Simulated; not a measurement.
# Timings for CHIO: r²SCAN, CCSD(T) and more

CHIO (SMILES O=CI) has 4 atoms, and is taken here as neutral and with spin multiplicity 1. A run at the CCSD(T)/def2-TZVPP level (126 basis functions) took 28 s, on 1 thread of an Arm Neoverse V2. Every run below took under a minute.

Neighbour distances: C–I 2.17 Å, C–O 1.18 Å, C–H 1.11 Å. Single points, computed with an electronic-structure code. Settings: core potential. Each one ran with 1 thread of an Arm Neoverse V2.

| Method | Basis | Energy (hartree) | Correlation energy (hartree) | HOMO–LUMO gap (eV) | Dipole (D) | Wall time | Notes |
| --- | --- | --- | --- | --- | --- | --- | --- |
| PBE0 | def2-TZVPD (145 functions) | −411.56079 | – | 6.05 | 1.66 | 3.6 s | also forces |
| CCSD(T) | def2-TZVPP (126 functions) | −410.89086 | −0.88882 | – | – | 28 s | 6 frozen orbitals |

No cost ratio is given, since the runs differ in settings.

Another geometry was used too. Neighbour distances: C–I 2.14 Å, C–O 1.17 Å, C–H 1.09 Å. Single point, computed with an electronic-structure code. Settings: def2-SVP (59 functions); no search from other starts; core potential. r²SCAN-D4 took 1.1 s on 1 thread of an Arm Neoverse V2. Result: energy −411.58563 hartree.

The CCSD(T)/def2-TZVPP run was launched with `dft run input.yaml --threads 1 --pin off --max-ram 2610MiB --events-out events.jsonl --progress --plain --runs-dir runs`.

Each time is the wall time of a single run on a shared host, where other jobs can slow it. The program was a development build of December 2026, and later builds may differ in speed. Unless noted, its times include a search for a lower state from other starts. The results hold for the settings shown, and need not be converged.
